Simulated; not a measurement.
# How long does r²SCAN take for InSnH4O2Cl?

InSnH4O2Cl has 9 atoms, and is taken here as neutral and with spin multiplicity 1. A run at the r²SCAN-D4/def2-SVP level (118 basis functions) finished in 1.4 s, on 2 threads of an Intel Xeon 6975P-C (Granite Rapids).

Neighbour distances include: In–Sn 3.08 Å, Sn–Cl 2.35 Å, Sn–O 2.13 Å, In–O 2.53 Å. Single points, run with an electronic-structure code. Hardware for each run: 2 threads of an Intel Xeon 6975P-C (Granite Rapids).

| Method | Basis | Energy (hartree) | HOMO–LUMO gap (eV) | Wall time | Notes |
| --- | --- | --- | --- | --- | --- |
| r²SCAN-D4 | def2-SVP (118 functions) | −1017.36333 | 2.61 | 1.4 s | no search from other starts; core potential |
| HF | STO-3G (77 functions) | −12250.76402 | – | 0.93 s |  |

No cost ratio is given, since the runs differ in settings.

The r²SCAN-D4/def2-SVP run was launched with `dft run input.yaml --threads 2 --pin off --max-ram 4350MiB --events-out events.jsonl --progress --plain --runs-dir runs`.

Each time is the wall time of a single run on a shared host, where other jobs can slow it. The times of the program are those of a development build of December 2026. Unless noted, its times include a search for a lower state from other starts. The results hold for the settings shown, and need not be converged.
